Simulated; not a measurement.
# C2HF3Si at 3 levels of theory: results, times and hardware

C2HF3Si (SMILES FC#C[SiH](F)F) has 7 atoms, and is taken here as neutral and with spin multiplicity 1. A run at the CCSD(T)/def2-SVP level (93 basis functions) needed 6.6 s, on 2 threads of an Arm Neoverse V1. Every run below took under ten seconds.

Neighbour distances include: Si–F 1.61 Å, Si–C 1.81 Å, C–F 1.26 Å, C–C 1.21 Å. Single points, run with an electronic-structure code. Hardware for each run: 2 threads of an Arm Neoverse V1.
- MP2 (def2-TZVPP, 211 functions; 10 frozen orbitals): 3.9 s; energy −664.95502 hartree, correlation energy −1.15071 hartree
- CCSD(T) (def2-SVP, 93 functions; 10 frozen orbitals): 6.6 s; energy −664.14694 hartree, correlation energy −0.92836 hartree

No cost ratio is given, since the runs differ in settings.

Another geometry was used too. Neighbour distances include: Si–F 1.59 Å, Si–C 1.84 Å, C–F 1.28 Å, C–C 1.20 Å. Single point, computed with an electronic-structure code. Settings: def2-SVP (93 functions); no search from other starts. r²SCAN-D4 took 1.6 s on 2 threads of an Arm Neoverse V1. Result: energy −665.28827 hartree, HOMO–LUMO gap 6.80 eV.

The CCSD(T)/def2-SVP run was launched with `dft run input.yaml --threads 2 --pin off --max-ram 5220MiB --events-out events.jsonl --progress --plain --runs-dir runs`.

Each time is the wall time of a single run on a host shared with other jobs, which makes it rough. The times of the program are those of a development build of December 2026. Unless noted, its times include a search for a lower state from other starts. Results belong to these settings; their convergence is not shown here.
